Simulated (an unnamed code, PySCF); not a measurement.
# Timings for C4H11PSi: r²SCAN and more

C4H11PSi (SMILES CCC1PC1[SiH3]) has 17 atoms, and is taken here as neutral and with spin multiplicity 1.

Neighbour distances include: C–P 1.85 to 1.86 Å, Si–C 1.89 Å, C–C 1.50 to 1.52 Å, P–H 1.40 Å. Single points, run with the unnamed code. Each one ran with 4 threads of an Arm Neoverse V1.

| Method | Basis | Energy (hartree) | Wall time | Notes |
| --- | --- | --- | --- | --- |
| r²SCAN-D4 | def2-SVP (147 functions) | −789.40045 | 2.2 s | no search from other starts |
| HF | STO-3G (49 functions) | −778.54012 | 0.20 s |  |

No cost ratio is given, since the runs differ in settings.

Another geometry was used too. Neighbour distances include: C–P 1.85 to 1.87 Å, Si–C 1.89 Å, C–C 1.50 to 1.53 Å, P–H 1.40 Å. NMR calculation with field gradients and fields on a grid, run with PySCF 2.14.0 (with in-house routines). Settings: pcSseg-1 (171 functions); density fitting; PBE0. Result: mean C shielding 163.9 ppm, mean H shielding 29.89 ppm, HOMO–LUMO gap 7.49 eV.

The r²SCAN-D4/def2-SVP run was launched with `dft run input.yaml --threads 4 --pin off --max-ram 7830MiB --events-out events.jsonl --progress --plain --runs-dir runs`.

Times are wall-clock times, each measured once on a host shared with other jobs, which makes it rough. The times of the unnamed code are those of a development build of December 2026. Unless noted, its times include a search for a lower state from other starts. The results hold for the settings shown, and need not be converged.
